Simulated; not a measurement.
# Ga3H: results and run times by method

Ga3H has 4 atoms, and is taken here with a charge of +1 and with spin multiplicity 2. A run at the CCSDT(Q)/cc-pVTZ level (143 basis functions) took 26 s, on one NVIDIA H100 GPU and 2 threads of an AMD EPYC 7R13 (Zen 3). Every run below took under five minutes.

Neighbour distances: Ga–Ga 2.48 to 2.82 Å, Ga–H 1.60 Å. Single points, run with an electronic-structure code.

| Method | Basis | Energy (hartree) | Correlation energy (hartree) | Wall time | Hardware | Notes |
| --- | --- | --- | --- | --- | --- | --- |
| PBE | cc-pVTZ (143 functions) | −5774.13089 | – | 5.5 s | 1 × NVIDIA H100 + 2 threads, AMD EPYC 7R13 (Zen 3) | unrestricted |
| revPBE | cc-pVTZ (143 functions) | −5774.59098 | – | 6.0 s | 1 × NVIDIA H100 + 2 threads, AMD EPYC 7R13 (Zen 3) | unrestricted |
| r²SCAN | cc-pVTZ (143 functions) | −5774.95741 | – | 9.0 s | 1 × NVIDIA H100 + 2 threads, AMD EPYC 7R13 (Zen 3) | unrestricted; also forces |
| HF | cc-pVTZ (143 functions) | −5770.20498 | – | 63 s | 1 thread, AMD EPYC 7R13 (Zen 3) | unrestricted |
| B3LYP | cc-pVTZ (143 functions) | −5775.16023 | – | 5.5 s | 1 × NVIDIA H100 + 2 threads, AMD EPYC 7R13 (Zen 3) | unrestricted |
| PBE0 | cc-pVTZ (143 functions) | −5774.24297 | – | 4.4 s | 1 × NVIDIA H100 + 2 threads, AMD EPYC 7R13 (Zen 3) | unrestricted; also forces |
| ωB97M-V | cc-pVTZ (143 functions) | −5774.69089 | – | 15 s | 1 × NVIDIA H100 + 2 threads, AMD EPYC 7R13 (Zen 3) | unrestricted; also forces |
| B2PLYP | cc-pVTZ (143 functions) | −5773.76242 | – | 9.5 s | 1 × NVIDIA H100 + 2 threads, AMD EPYC 7R13 (Zen 3) | 42 frozen orbitals; unrestricted |
| MP2 | def2-TZVPP (158 functions) | −5770.23481 | −0.14415 | 3.5 min | 1 thread, Arm Neoverse V1 | 42 frozen orbitals; unrestricted |
| RPA@PBE | cc-pVTZ (143 functions) | −5770.47311 | −0.32899 | 7.0 s | 1 × NVIDIA H100 + 2 threads, AMD EPYC 7R13 (Zen 3) | 42 frozen orbitals; unrestricted |
| CCSD(T) | cc-pVTZ (143 functions) | −5770.39274 | −0.19391 | 28 s | 1 × NVIDIA H100 + 2 threads, AMD EPYC 7R13 (Zen 3) | 42 frozen orbitals; restricted open-shell; also forces |
| CCSDT(Q) | cc-pVTZ (143 functions) | −5770.39477 | −0.19595 | 26 s | 1 × NVIDIA H100 + 2 threads, AMD EPYC 7R13 (Zen 3) | 42 frozen orbitals; restricted open-shell |

No ratio to PBE/cc-pVTZ is drawn for the higher levels, because of different hardware or settings or searches for a lower state. ⟨S²⟩ of the unrestricted determinant reaches 0.92, against 0.75 for a pure spin state. CCSDT(Q)/cc-pVTZ lies 2.03 millihartree below CCSD(T)/cc-pVTZ.

The CCSDT(Q)/cc-pVTZ run was launched with `dft run in.yaml --threads 2 --pin off --events-out ev --progress --plain --max-ram 16896MiB --backend cuda --devices 0, --max-vram 18GiB`.

Each time is the wall time of a single run on a shared host, where other jobs can slow it. Other jobs may have used the GPU too. The program was a development build of December 2026, and later builds may differ in speed. Unless noted, its times include a search for a lower state from other starts. The results hold for the settings shown, and need not be converged.
